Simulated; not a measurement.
What PBE and r²SCAN cost for Co2O2

The system is a slab of composition Co2O2. A run at the r²SCAN level (4 atoms, 12×12×1 k mesh) finished in 8.8 min, on 2 threads of an Intel Xeon 6975P-C (Granite Rapids).

Cell: 4 atoms, edges of 3.500, 3.500 and 30.000 Å, angles of 90°. Single points with forces, stress, bands on a path and populations, computed with an electronic-structure code. Settings: a 12×12×1 k mesh; spin-polarised. Each one ran with 2 threads of an Intel Xeon 6975P-C (Granite Rapids).

Method      Basis        Gap (eV)  Largest force (eV/Å)  Net moment (μB)  Wall time  Notes
PBE-D3(BJ)  PAW, 420 eV  none      0.453                 1.95             3.1 min    also DOS and Bader charges
r²SCAN      PAW, 500 eV  none      –                     6.00             8.8 min    also fields on a grid

No cost ratio is given, since the runs differ in settings.

The r²SCAN run was launched with:
    dft run input.yaml --threads 2 --pin off --max-ram 5120MiB --backend cpu --events-out ev --progress --plain --runs-dir out

Each time is the wall time of a single run on a shared host, where other jobs can slow it. The times of the program are those of a development build of December 2026. With spin, its times can include a search for a lower state. Some runs may not have reached the lowest state. Results belong to these settings; their convergence is not shown here.
